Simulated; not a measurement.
# C4H9O at 2 levels of theory: results, times and hardware

C4H9O (SMILES CC[C+](C)O) has 14 atoms, and is taken here with a charge of +1 and with spin multiplicity 3, which need not be its ground state. A run at the PBE0/def2-SVPD level (175 basis functions) finished in 33 s, on 2 threads of an AMD EPYC (Zen 3). Every run below took under a minute.

Neighbour distances: C–O 1.27 Å, C–C 1.47 to 1.52 Å, O–H 0.98 Å, C–H 1.10 to 1.11 Å. Single point, run with an electronic-structure code. Settings: def2-SVPD (175 functions); unrestricted. PBE0 took 33 s on 2 threads of an AMD EPYC (Zen 3). Result: energy −232.16296 hartree.

Another geometry was used too. Neighbour distances: C–O 1.27 Å, C–C 1.46 to 1.52 Å, O–H 0.98 Å, C–H 1.08 to 1.10 Å. Single point, computed with an electronic-structure code. Settings: def2-SVP (115 functions); unrestricted; no search from other starts. r²SCAN-D4 took 8.7 s on 2 threads of an AMD EPYC (Zen 3). Result: energy −232.29288 hartree.

The PBE0/def2-SVPD run was launched with `dft run input.yaml --threads 2 --pin off --max-ram 4350MiB --events-out events.jsonl --progress --plain --runs-dir runs`.

Times are wall-clock times, each measured once on a shared host, where other jobs can slow it. The times of the program are those of a development build of December 2026. Unless noted, its times include a search for a lower state from other starts. The results hold for the settings shown, and need not be converged.
